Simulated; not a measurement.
The cost of calculations on CH9GeN3O

CH9GeN3O (SMILES C[O][Ge]([NH2])([NH2])[NH2]) has 15 atoms, and is taken here as neutral and with spin multiplicity 1. A run at the CCSD(T)/def2-SVP level (147 basis functions) needed 34 s, on 4 threads of an Arm Neoverse V2.

Neighbour distances include: Ge–O 1.78 Å, Ge–N 1.82 Å, C–O 1.41 Å, N–H 1.01 Å. Single points, run with an electronic-structure code. Hardware for each run: 4 threads of an Arm Neoverse V2.

Method        Basis                       Energy (hartree)  Correlation energy (hartree)  HOMO–LUMO gap (eV)  Dipole (D)  Wall time  Notes
LDA           def2-TZVPP (329 functions)  −2354.76277       –                             5.29                –           1.9 s
revPBE-D4     def2-TZVPP (329 functions)  −2359.97995       –                             5.34                –           3.1 s
B97M-V        def2-TZVPP (329 functions)  −2359.76314       –                             5.92                –           14 s
r²SCAN-D4     def2-TZVPP (329 functions)  −2360.04528       –                             6.23                1.23        7.0 s      also forces
CAM-B3LYP-D4  def2-TZVPP (329 functions)  −2360.21890       –                             9.92                –           6.5 s
HSE06-D4      def2-TZVPP (329 functions)  −2359.61555       –                             6.91                –           6.0 s
PBE0-D4       def2-TZVPP (329 functions)  −2359.62998       –                             7.69                –           6.0 s
B2PLYP        def2-TZVPP (329 functions)  −2359.62235       –                             –                   –           9.5 s      14 frozen orbitals
MP2           def2-TZVPP (329 functions)  −2358.20254       −1.31465                      –                   –           7.5 s      14 frozen orbitals
RPA@PBE       def2-TZVPP (329 functions)  −2358.86767       −2.06230                      –                   –           11 s       14 frozen orbitals
CCSD(T)       def2-SVP (147 functions)    −2357.41590       −1.14298                      –                   –           34 s       14 frozen orbitals

On like hardware and at like settings, B2PLYP/def2-TZVPP took about 5.0 times as long as LDA/def2-TZVPP, MP2/def2-TZVPP about 4.0 times and RPA@PBE/def2-TZVPP about 5.8 times. No ratio to LDA/def2-TZVPP is drawn for r²SCAN-D4/def2-TZVPP or CCSD(T)/def2-SVP, since the runs differ in settings.

The CCSD(T)/def2-SVP run was launched with:
    dft run in.yaml --threads 4 --pin off --events-out ev --progress --plain --max-ram 11315MiB

Times are wall-clock times, each measured once on a shared host, where other jobs can slow it. The program was a development build of December 2026, and later builds may differ in speed. Unless noted, its times include a search for a lower state from other starts. The results hold for the settings shown, and need not be converged.
